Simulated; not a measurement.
BGeNH6Se at 2 levels of theory: results, times and hardware

BGeNH6Se has 10 atoms, and is taken here with a charge of −1 and with spin multiplicity 2. A run at the r²SCAN50-D3(BJ)-ATM/def2-TZVPP level (242 basis functions) took 19 s, on 4 threads of an AMD EPYC 7B13 (Zen 3). Every run below took under a minute.

Neighbour distances include: Ge–Se 2.40 Å, B–Se 1.90 Å, Ge–N 1.83 Å, Ge–H 1.53 Å. Single points with forces, computed with an electronic-structure code. Settings: unrestricted. Hardware for each run: 4 threads of an AMD EPYC 7B13 (Zen 3).

Method               Basis                       Energy (hartree)  Wall time  Notes
r²SCAN50-D3(BJ)-ATM  def2-TZVPP (242 functions)  −4561.70819       19 s
PBE-QIDH             STO-3G (52 functions)       −4508.94970       3.2 s      20 frozen orbitals; no search from other starts

No ratio is drawn from the two times, since the runs differ in settings.

The r²SCAN50-D3(BJ)-ATM/def2-TZVPP run was launched with:
    dft run in.yaml --threads 4 --pin off --events-out ev --progress --plain --max-ram 10444MiB

Each time is the wall time of a single run on a host shared with other jobs, which makes it rough. The times of the program are those of a development build of December 2026. Unless noted, its times include a search for a lower state from other starts. Results belong to these settings; their convergence is not shown here.
